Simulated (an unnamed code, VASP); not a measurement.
# W16Se31S at 2 levels of theory: results, times and hardware

The system is a slab of composition W16Se31S. A run at the HSE06 level (48 atoms, 1×1×1 k mesh) finished in 40 s in the unnamed code, on one NVIDIA GB200 GPU and 8 threads of an Arm Neoverse V2.

Cell: 48 atoms, edges of 13.081, 13.081 and 18.000 Å, angles of 90°, 90° and 120°. Single point with forces, populations and analysis of states, run with the unnamed code. Settings: plane waves to 420 eV with PAW; a 1×1×1 k mesh; no spin polarisation. HSE06 took 40 s on one NVIDIA GB200 GPU and 8 threads of an Arm Neoverse V2. Result: gap 2.94 eV, largest force 0.128 eV/Å.

The cell is the same as above. Single point with forces and stress, computed with VASP 6.6.1. Settings: plane waves to 400 eV with PAW (S, Se, W_sv); a 1×1×1 k mesh; no spin polarisation; PBEsol, with 1 MPI rank on an Intel Xeon (Emerald Rapids). Result: gap 2.34 eV, largest force 0.068 eV/Å.

The HSE06 run was launched with `dft run in.yaml --threads 8 --pin off --max-ram 118750MiB --runs-dir r --events-out ev --progress --plain --backend cuda --devices 0, --max-vram 170GiB`.

Times are wall-clock times, each measured once on a host shared with other jobs, which makes it rough. Other jobs may have used the GPU too. The unnamed code was a development build of December 2026, and later builds may differ in speed. Gaps lie between the cell's highest filled and lowest empty level on the k mesh. Results belong to these settings; their convergence is not shown here.
